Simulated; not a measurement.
# K2HgSbBr6 at 2 levels of theory: results, times and hardware

The system is a crystal of composition K2HgSbBr6. A run at the r²SCAN level (10 atoms, 4×4×4 k mesh) needed 76 s, on 2 threads of an Arm Neoverse N1. Every run below took under five minutes.

Cell: 10 atoms, space group Fm-3m, edges of 8.152 Å, angles of 60°, 38.30 Å³ per atom. Single points with forces, stress, Bader charges and fields on a grid, computed with an electronic-structure code. Settings: a 4×4×4 k mesh; no spin polarisation. Each one ran with 2 threads of an Arm Neoverse N1.
- LDA (plane waves to 420 eV with PAW): 52 s; no gap, pressure −2.4 GPa, largest force 0.027 eV/Å
- r²SCAN (plane waves to 500 eV with PAW): 76 s; no gap, pressure −0.7 GPa, largest force 0.033 eV/Å

No ratio is drawn from the two times, since the runs differ in settings.

The r²SCAN run was launched with `dft run input.yaml --threads 2 --pin off --max-ram 4096MiB --backend cpu --events-out ev --progress --plain --runs-dir out`.

Times are wall-clock times, each measured once on a shared host, where other jobs can slow it. The times of the program are those of a development build of December 2026. The results hold for the settings shown, and need not be converged.
